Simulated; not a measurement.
# How long does PBE0 take for ZrH2Cl2?

ZrH2Cl2 has 5 atoms, and is taken here as neutral and with spin multiplicity 3, which need not be its ground state. A run at the PBE0-D4/def2-TZVP level (126 basis functions) took 2.4 s, on 4 threads of an Arm Neoverse V2. Every run below took under ten seconds.

Neighbour distances: Zr–Cl 2.32 Å, Zr–H 1.85 Å. Single points, computed with an electronic-structure code. Settings: def2-TZVP (126 functions); unrestricted; no search from other starts; core potential. Each one ran with 4 threads of an Arm Neoverse V2.
- PBE-D4 (started from an earlier run): 1.6 s; energy −968.31016 hartree
- r²SCAN-D4 (started from an earlier run): 4.1 s; energy −968.63490 hartree
- PBE0-D4: 2.4 s; energy −968.35391 hartree

No ratio to PBE-D4 is drawn for r²SCAN-D4 or PBE0-D4, because of different settings or a start from an earlier run.

The PBE0-D4 run was launched with `dft run in.yaml --threads 4 --pin off --events-out ev --progress --plain --max-ram 3916MiB`.

Times are wall-clock times, each measured once on a shared host, where other jobs can slow it. The times of the program are those of a development build of December 2026. Results belong to these settings; their convergence is not shown here.
